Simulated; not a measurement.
C6H6F2 at 3 levels of theory: results, times and hardware

C6H6F2 (SMILES FC1=CC=CCC1F) has 14 atoms, and is taken here as neutral and with spin multiplicity 1. A run at the CCSD(T)/def2-SVP level (142 basis functions) needed 2.2 min, on 2 threads of an AMD EPYC (Zen 3). Every run below took under five minutes.

Neighbour distances: C–F 1.34 to 1.40 Å, C–C 1.34 to 1.53 Å, C–H 1.09 to 1.11 Å. Single points, run with an electronic-structure code. Hardware for each run: 2 threads of an AMD EPYC (Zen 3).

Method   Basis                       Energy (hartree)  Correlation energy (hartree)  Wall time  Notes
MP2      def2-TZVPP (332 functions)  −431.15871        −1.45105                      46 s       8 frozen orbitals
CCSD(T)  def2-SVP (142 functions)    −430.45070        −1.24710                      2.2 min    8 frozen orbitals

No cost ratio is given, since the runs differ in settings.

Another geometry was used too. Neighbour distances: C–F 1.35 to 1.40 Å, C–C 1.33 to 1.53 Å, C–H 1.08 to 1.10 Å. Single point, computed with an electronic-structure code. Settings: def2-SVP (142 functions); no search from other starts. r²SCAN-D4 took 6.6 s on 2 threads of an AMD EPYC (Zen 3). Result: energy −431.34696 hartree, HOMO–LUMO gap 3.83 eV.

The CCSD(T)/def2-SVP run was launched with:
    dft run input.yaml --threads 2 --pin off --max-ram 5220MiB --events-out events.jsonl --progress --plain --runs-dir runs

Times are wall-clock times, each measured once on a host shared with other jobs, which makes it rough. The times of the program are those of a development build of December 2026. Unless noted, its times include a search for a lower state from other starts. The results hold for the settings shown, and need not be converged.
